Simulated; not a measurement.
# How long does CCSD(T) take for CH4AlBO?

CH4AlBO has 8 atoms, and is taken here as neutral and with spin multiplicity 1. A run at the CCSD(T)/def2-TZVP level (154 basis functions) finished in 29 s, on 1 thread of an AMD EPYC 7R43 (Zen 3). Every run below took under a minute.

Neighbour distances include: Al–O 1.78 Å, Al–C 1.96 Å, Al–B 2.26 Å, B–O 1.37 Å. Single points, computed with an electronic-structure code. Each run used 1 thread of an AMD EPYC 7R43 (Zen 3).
- PBE0 (def2-TZVPD, 193 functions; also forces): 7.2 s; energy −382.86279 hartree, HOMO–LUMO gap 6.13 eV, dipole 2.17 D
- CCSD(T) (def2-TZVP, 154 functions; 8 frozen orbitals): 29 s; energy −382.41202 hartree, correlation energy −0.61852 hartree

No ratio is drawn from the two times, since the runs differ in settings.

Another geometry was used too. Neighbour distances include: Al–O 1.75 Å, Al–C 2.00 Å, Al–B 2.25 Å, B–O 1.36 Å. Single point, computed with an electronic-structure code. Settings: def2-SVP (80 functions); no search from other starts. r²SCAN-D4 took 2.1 s on 1 thread of an AMD EPYC 7R43 (Zen 3). Result: energy −382.78655 hartree.

The CCSD(T)/def2-TZVP run was launched with `dft run input.yaml --threads 1 --pin off --max-ram 2610MiB --events-out events.jsonl --progress --plain --runs-dir runs`.

Times are wall-clock times, each measured once on a host shared with other jobs, which makes it rough. The times of the program are those of a development build of December 2026. Unless noted, its times include a search for a lower state from other starts. The results hold for the settings shown, and need not be converged.
